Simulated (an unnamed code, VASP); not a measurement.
# How long does G₀W₀@PBE take for GaN?

The system is a crystal of composition GaN. A run at the G₀W₀@PBE level (4 atoms, 4×4×2 k mesh) finished in 2.1 min in VASP, with 4 MPI ranks on an Intel Xeon Platinum 8488C (Sapphire Rapids).

Cell: 4 atoms, space group P6_3mc, edges of 3.180, 3.180 and 5.166 Å, angles of 90°, 90° and 120°, 11.31 Å³ per atom. Single points, run with VASP 6.6.1. Settings: no spin polarisation.

| Method | Basis | k mesh | Gap (eV) | Pressure (GPa) | Largest force (eV/Å) | Wall time | Hardware | Notes |
| --- | --- | --- | --- | --- | --- | --- | --- | --- |
| RPBE-D4 | PAW (Ga_d, N), 520 eV | 10×10×5 | 2.03 | −1.3 | 0.124 | 20 s | 1 MPI rank, Intel Xeon 6975P-C (Granite Rapids) | also forces and stress |
| revPBE-D4 | PAW (Ga_d, N), 520 eV | 10×10×5 | 2.02 | −1.5 | 0.125 | 19 s | 1 MPI rank, Intel Xeon 6975P-C (Granite Rapids) | also forces and stress |
| r²SCAN-D4 | PAW (Ga_d, N), 520 eV | 10×10×5 | 2.38 | 0.2 | 0.137 | 60 s | 1 MPI rank, Intel Xeon 6975P-C (Granite Rapids) | also forces and stress |
| HF | PAW (Ga_d, N), 520 eV | 5×5×3 | 10.95 | 2.8 | 0.204 | 22 min | 1 × NVIDIA H100 + 1 MPI rank, AMD EPYC 7R13 (Zen 3) | also forces and stress |
| B3LYP | PAW (Ga_d, N), 520 eV | 6×6×2 | 3.67 | 7.7 | 0.147 | 28 min | 1 MPI rank, AMD EPYC 7R13 (Zen 3) | also forces, stress and fields on a grid |
| HSE06 | PAW (Ga_d, N), 520 eV | 6×6×4 | 3.27 | 0.9 | 0.154 | 45 min | 4 MPI ranks, AMD EPYC 9R45 (Zen 5) | PRECFOCK = Fast; also forces, stress and bands on a path |
| PBE0 | PAW (Ga_d, N), 520 eV | 6×6×4 | 3.96 | 0.9 | 0.154 | 49 min | 4 MPI ranks, AMD EPYC 9R45 (Zen 5) | PRECFOCK = Fast; also forces, stress and bands on a path |
| G₀W₀@PBE | PAW (Ga_d_GW, N_GW), 500 eV | 4×4×2 | 3.08 | – | – | 2.1 min | 4 MPI ranks, Intel Xeon Platinum 8488C (Sapphire Rapids) | 228 bands; screening to 160 eV; PRECFOCK = Fast |
| evGW₀@HSE06 | PAW (Ga_d_GW, N_GW), 500 eV | 3×3×2 | 3.78 | – | – | 4.2 min | 4 MPI ranks, Intel Xeon 6975P-C (Granite Rapids) | 224 bands; screening to 160 eV; 4 iterations; PRECFOCK = Fast |
| evGW₀@PBE0 | PAW (Ga_d_GW, N_GW), 500 eV | 3×3×2 | 4.04 | – | – | 3.0 min | 4 MPI ranks, Intel Xeon 6975P-C (Granite Rapids) | 224 bands; screening to 160 eV; 4 iterations; PRECFOCK = Fast |

No ratio to RPBE-D4 is drawn for the higher levels, because of different hardware or settings or possibly different loads on the hosts. From RPBE-D4 to r²SCAN-D4 the gap goes from 2.03 to 2.38 eV. The 3.08 eV of G₀W₀@PBE is a quasiparticle gap; its starting point has 1.97 eV. The times of r²SCAN-D4, HF, B3LYP, HSE06 and PBE0 include a first step with PBE, which took 13 s, 19 s, 12 s, 4.3 s and 4.5 s. Of the 3.0 min for evGW₀@PBE0, the GW step itself took 58 s. A busy host probably lengthened the run of RPBE-D4.

The starting cell is the same as above. Relaxations of cell and atoms, run with the unnamed code. Settings: no spin polarisation.

| Method | Basis | k mesh | Relaxed volume (Å³/atom) | Gap (eV) |
| --- | --- | --- | --- | --- |
| PBE-D3(BJ) | PAW, 420 eV | 10×10×5 | 11.52 | 1.84 |
| r²SCAN | PAW, 500 eV | 10×10×5 | 11.37 | 2.35 |
| HSE06 | PAW, 420 eV | 6×6×4 | 11.37 | 3.21 |

No ratio to PBE-D3(BJ) is drawn for r²SCAN or HSE06, since the runs differ in hardware or settings.

Another cell: 4 atoms, space group P6_3mc, edges of 3.183, 3.183 and 5.184 Å, angles of 90°, 90° and 120°, 11.37 Å³ per atom. Single points, run with the unnamed code.

| Method | Basis | k mesh | Gap (eV) | Pressure (GPa) | Largest force (eV/Å) | Notes |
| --- | --- | --- | --- | --- | --- | --- |
| PBE | PAW, 420 eV | 6×6×4 | 1.93 | 6.2 | 0.005 | no spin polarisation; also forces, stress and fields on a grid |
| r²SCAN+SOC | fully relativistic PAW, 500 eV | 12×12×6 | 2.35 | 0.0 | 0.000 | noncollinear spin; also forces, stress, bands on a path and fields on a grid |
| HSE06 | PAW, 420 eV | 6×6×4 | 3.20 | 0.0 | 0.014 | no spin polarisation; also forces, stress and bands on a path |
| G₀W₀@PBE | PAW, 420 eV | 6×6×4 | 3.06 | – | – | 619 empty bands; screening to 300 eV; contour deformation; no spin polarisation |

No ratio to PBE is drawn for r²SCAN+SOC, HSE06 or G₀W₀@PBE, since the runs differ in hardware and settings. The gap is 1.27 eV wider with HSE06 than with PBE. The 3.06 eV of G₀W₀@PBE is a quasiparticle gap; its starting point has 1.93 eV.

Each step of the G₀W₀@PBE (VASP) run was launched with `mpirun -np 4 vasp_std > vasp.out`.

Each time is the wall time of a single run on a shared host, where other jobs can slow it. Other jobs may have used the GPU too. The unnamed code was a development build of December 2026. Gaps are read on the k mesh, which can miss the band edges. The 3×3×2 mesh is coarse, and a denser one would cost more. Results belong to these settings; their convergence is not shown here.
